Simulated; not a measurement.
# Timings for K8Mg5Zn3F24: PBEsol and HSE06

The system is a periodic cell of composition K8Mg5Zn3F24. A run at the HSE06 level (40 atoms, 1×1×1 k mesh) needed 51 s, on 7 threads of an Arm Neoverse V2. Every run below took under a minute.

Cell: 40 atoms, space group P4/mmm, edges of 8.031 Å, angles of 90°, 12.95 Å³ per atom. Single point with forces, populations and analysis of states, computed with an electronic-structure code. Settings: plane waves to 420 eV with PAW; a 1×1×1 k mesh; no spin polarisation. HSE06 took 51 s on 7 threads of an Arm Neoverse V2. Result: gap 7.62 eV, largest force 0.101 eV/Å.

Starting cell: 40 atoms, space group P1, edges of 8.029 Å, angles of 90°, 12.94 Å³ per atom. Relaxation of the atoms and part of the cell, computed with an electronic-structure code. Further output: populations. Settings: plane waves to 420 eV with PAW; a 1×1×1 shifted k mesh; no spin polarisation; symmetry off. PBEsol took 17 s on 7 threads of an Arm Neoverse V2. Result: relaxed volume 12.95 Å³/atom, gap 5.90 eV.

The HSE06 run was launched with `dft run in.yaml --threads 7 --pin off --max-ram 13300MiB --runs-dir r --events-out ev --progress --plain`.

Each time is the wall time of a single run on a host shared with other jobs, which makes it rough. The times of the program are those of a development build of December 2026. Gaps are read on the k mesh, which can miss the band edges. The 1×1×1 mesh is coarse, and a denser one would cost more. Results belong to these settings; their convergence is not shown here.
